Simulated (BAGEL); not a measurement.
# AlNH2BrF at 3 levels of theory: results, times and hardware

AlNH2BrF (SMILES [NH2][Al]([F])[Br]) has 6 atoms, and is taken here as neutral and with spin multiplicity 1. A run at the B3LYP/cc-pVDZ level (83 basis functions) needed 9.3 s in BAGEL, on 1 thread of an Intel Xeon 6975P-C (Granite Rapids).

Neighbour distances: Al–Br 2.24 Å, Al–F 1.64 Å, Al–N 1.75 Å, N–H 1.01 Å. Single points, run with BAGEL 1.2.2. Settings: cc-pVDZ (83 functions); density fitting with qzvpp-jkfit. Each one ran with 1 thread of an Intel Xeon 6975P-C (Granite Rapids).

| Method | Energy (hartree) | HOMO–LUMO gap (eV) | Dipole (D) | Wall time |
| --- | --- | --- | --- | --- |
| HF | −2969.54942 | 14.02 | 2.69 | 2.8 s |
| B3LYP | −2972.58087 | 6.77 | 2.61 | 9.3 s |
| PBE0 | −2971.96357 | 7.33 | 2.65 | 8.4 s |

No ratio to HF is drawn for B3LYP or PBE0, because of a very short run.

The B3LYP run was launched with `BAGEL_NUM_THREADS=1 BAGEL calc.json > calc.out`.

Each time is the wall time of a single run on a host shared with other jobs, which makes it rough. Results belong to these settings; their convergence is not shown here.
